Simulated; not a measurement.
# NaIn31O47 at 2 levels of theory: results, times and hardware

The system is a supercell of composition NaIn31O47 with a charge of +1 per cell. A run at the r²SCAN level (79 atoms, 1×1×1 k mesh) finished in 54 s, on 8 threads of an Intel Xeon Platinum 8259CL (Cascade Lake). Every run below took under five minutes.

Cell: 79 atoms, edges of 10.289 Å, angles of 90°, 13.79 Å³ per atom. Single points with forces, computed with an electronic-structure code. Settings: spin-polarised; total moment held. Hardware for each run: 8 threads of an Intel Xeon Platinum 8259CL (Cascade Lake).
- PBE (plane waves to 420 eV with PAW (an earlier set); 2×2×2 shifted mesh; started from an earlier run; also populations, field gradients and analysis of states): 2.9 min; gap 0.07 eV, largest force 0.078 eV/Å, net moment 1.00 μB
- r²SCAN (plane waves to 500 eV with PAW (an earlier set); 1×1×1 mesh): 54 s; gap 0.12 eV, largest force 0.306 eV/Å, net moment 1.00 μB

No cost ratio is given, since the runs differ in settings.

The r²SCAN run was launched with `dft run input.yaml --threads 8 --pin off --max-ram 19783MiB --backend cpu --events-out ev --progress --plain --runs-dir out`.

Times are wall-clock times, each measured once on a shared host, where other jobs can slow it. The times of the program are those of a development build of December 2026. With spin, its times can include a search for a lower state. Gaps lie between the cell's highest filled and lowest empty level on the k mesh. The results hold for the settings shown, and need not be converged.
